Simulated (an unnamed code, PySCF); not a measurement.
# C6H8 at 2 levels of theory: results, times and hardware

C6H8 has 14 atoms, and is taken here with a charge of +1 and with spin multiplicity 2. A run at the PBE0-D3(BJ)-ATM/def2-mTZVP level (138 basis functions) finished in 3.8 s in the unnamed code, on 4 threads of an Arm Neoverse V1.

Neighbour distances: C–C 1.34 to 1.50 Å, C–H 1.09 to 1.11 Å. Single point, run with PySCF 2.14.0 (with in-house routines). Settings: ma-def2-SVP (148 functions); unrestricted; density fitting; ωB97X-D3(BJ) on 1 thread of an Intel Xeon at 2.7 GHz. Result: energy −233.05638 hartree.

Another geometry was used too. Neighbour distances: C–C 1.33 to 1.49 Å, C–H 1.09 to 1.10 Å. Single point with forces, run with the unnamed code. Settings: def2-mTZVP (138 functions); unrestricted. PBE0-D3(BJ)-ATM took 3.8 s on 4 threads of an Arm Neoverse V1. Result: energy −232.88824 hartree.

The PBE0-D3(BJ)-ATM/def2-mTZVP run was launched with `dft run in.yaml --threads 4 --pin off --events-out ev --progress --plain --max-ram 10444MiB`.

Times are wall-clock times, each measured once on a shared host, where other jobs can slow it. The unnamed code was a development build of December 2026, and later builds may differ in speed. Unless noted, its times include a search for a lower state from other starts. Results belong to these settings; their convergence is not shown here.
